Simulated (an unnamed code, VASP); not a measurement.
# How long does HSE06 take for WO?

The system is a crystal of composition WO. A run at the HSE06 level (2 atoms, 6×6×6 k mesh) took 58 s in the unnamed code, on 1 thread of an Arm Neoverse V2.

Cell: 2 atoms, space group F-43m, edges of 3.286 Å, angles of 60°, 12.54 Å³ per atom. Single points with forces and stress, computed with the unnamed code. Hardware for each run: 1 thread of an Arm Neoverse V2.

| Method | Basis | k mesh | Gap (eV) | Pressure (GPa) | Net moment (μB) | Wall time | Notes |
| --- | --- | --- | --- | --- | --- | --- | --- |
| PBEsol+U | PAW, 420 eV | 16×16×16 | none | 1.2 | – | 7.0 s | U = 4 eV on W; no spin polarisation |
| r²SCAN | PAW, 500 eV | 16×16×16 | none | 3.4 | – | 11 s | no spin polarisation; also fields on a grid |
| HSE06 | PAW, 420 eV | 6×6×6 | 0.34 | 12.8 | 2.00 | 58 s | spin-polarised; also populations |

No ratio to PBEsol+U is drawn for r²SCAN or HSE06, since the runs differ in settings.

Starting cell: 2 atoms, space group F-43m, edges of 3.391 Å, angles of 60°, 13.78 Å³ per atom. Relaxation of cell and atoms, run with VASP 6.6.1. Further output: populations. Settings: plane waves to 660 eV with PAW (O, W_sv); a 10×10×10 k mesh; spin-polarised; r²SCAN+U (U = 6.2 eV on W). Result: relaxed volume 14.26 Å³/atom, gap 0.95 eV, net moment 2.00 μB.

r²SCAN+U includes a first relaxation with PBE.

The HSE06 run was launched with `dft run input.yaml --threads 1 --pin off --max-ram 2560MiB --backend cpu --events-out ev --progress --plain --runs-dir out`.

Times are wall-clock times, each measured once on a host shared with other jobs, which makes it rough. The times of the unnamed code are those of a development build of December 2026. Gaps are read on the k mesh, which can miss the band edges. Some runs may not have reached the lowest state. Results belong to these settings; their convergence is not shown here.
